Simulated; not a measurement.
# C6H10O at 3 levels of theory: results, times and hardware

C6H10O (SMILES CC1=C(C)OCC1) has 17 atoms, and is taken here as neutral and with spin multiplicity 1. A run at the CCSD(T)/def2-SVP level (148 basis functions) finished in 31 s, on 4 threads of an Arm Neoverse V1.

Neighbour distances: C–O 1.36 to 1.43 Å, C–C 1.34 to 1.54 Å, C–H 1.10 Å. Single points, computed with an electronic-structure code. Each run used 4 threads of an Arm Neoverse V1.

| Method | Basis | Energy (hartree) | Correlation energy (hartree) | Wall time | Notes |
| --- | --- | --- | --- | --- | --- |
| MP2 | def2-TZVPP (357 functions) | −309.22598 | −1.23697 | 9.0 s | 7 frozen orbitals |
| CCSD(T) | def2-SVP (148 functions) | −308.75537 | −1.11035 | 31 s | 7 frozen orbitals |

No ratio is drawn from the two times, since the runs differ in settings.

Another geometry was used too. Neighbour distances: C–O 1.38 to 1.42 Å, C–C 1.33 to 1.54 Å, C–H 1.09 to 1.10 Å. Single point, computed with an electronic-structure code. Settings: def2-SVP (148 functions); no search from other starts. r²SCAN-D4 took 1.9 s on 4 threads of an Arm Neoverse V1. Result: energy −309.45212 hartree.

The CCSD(T)/def2-SVP run was launched with `dft run input.yaml --threads 4 --pin off --max-ram 7830MiB --events-out events.jsonl --progress --plain --runs-dir runs`.

Times are wall-clock times, each measured once on a shared host, where other jobs can slow it. The program was a development build of December 2026, and later builds may differ in speed. Unless noted, its times include a search for a lower state from other starts. The results hold for the settings shown, and need not be converged.
